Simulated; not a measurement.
# C4H12BN: results and run times by method

C4H12BN (SMILES BNC(C)CC) has 18 atoms, and is taken here as neutral and with spin multiplicity 1. A run at the r²SCAN-D4/def2-SVP level (144 basis functions) took 1.8 s, on 4 threads of an Arm Neoverse V1.

Neighbour distances include: C–N 1.45 Å, C–C 1.52 to 1.54 Å, B–N 1.38 Å, N–H 1.01 Å. Single points, run with an electronic-structure code. Hardware for each run: 4 threads of an Arm Neoverse V1.

| Method | Basis | Energy (hartree) | Wall time | Notes |
| --- | --- | --- | --- | --- |
| r²SCAN-D4 | def2-SVP (144 functions) | −238.95603 | 1.8 s | no search from other starts |
| HF | STO-3G (42 functions) | −234.78704 | 0.18 s |  |

No cost ratio is given, since the runs differ in settings.

The r²SCAN-D4/def2-SVP run was launched with `dft run input.yaml --threads 4 --pin off --max-ram 7830MiB --events-out events.jsonl --progress --plain --runs-dir runs`.

Each time is the wall time of a single run on a shared host, where other jobs can slow it. The times of the program are those of a development build of December 2026. Unless noted, its times include a search for a lower state from other starts. The results hold for the settings shown, and need not be converged.
